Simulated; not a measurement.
What PBE0 and B3LYP cost for AlN2H5Cl2

AlN2H5Cl2 has 10 atoms, and is taken here as neutral and with spin multiplicity 1. A geometry optimisation at the B3LYP-D4/def2-SVP level (107 basis functions) needed 69 s, on 2 threads of an Arm Neoverse V2.

Neighbour distances at the start: Al–Cl 2.10 Å, Al–N 1.76 to 1.87 Å, Cl–H 1.34 Å, N–H 1.01 to 1.02 Å. No bond of normal length joins AlN2H4Cl and HCl, which come within 2.25 Å. Geometry optimisation, run with an electronic-structure code. Settings: def2-SVP (107 functions). B3LYP-D4 took 69 s on 2 threads of an Arm Neoverse V2. Result: energy −1275.18659 hartree, dipole 5.53 D.

Neighbour distances at the start: Al–Cl 2.10 Å, Al–N 1.76 to 1.87 Å, Cl–H 1.34 Å, N–H 1.01 to 1.02 Å. No bond of normal length joins AlN2H4Cl and HCl, which come within 2.25 Å. Geometry optimisation, run with an electronic-structure code. Settings: def2-SVP (107 functions). PBE0-D4 took 59 s on 2 threads of an Arm Neoverse V1. Result: energy −1274.59002 hartree, dipole 5.59 D.

The B3LYP-D4 run was launched with:
    dft run input.yaml --threads 2 --pin off --max-ram 3072MiB --backend cpu --events-out ev --progress --plain --runs-dir out

Each time is the wall time of a single run on a host shared with other jobs, which makes it rough. The times of the program are those of a development build of December 2026. Unless noted, its times include a search for a lower state from other starts. The results hold for the settings shown, and need not be converged.
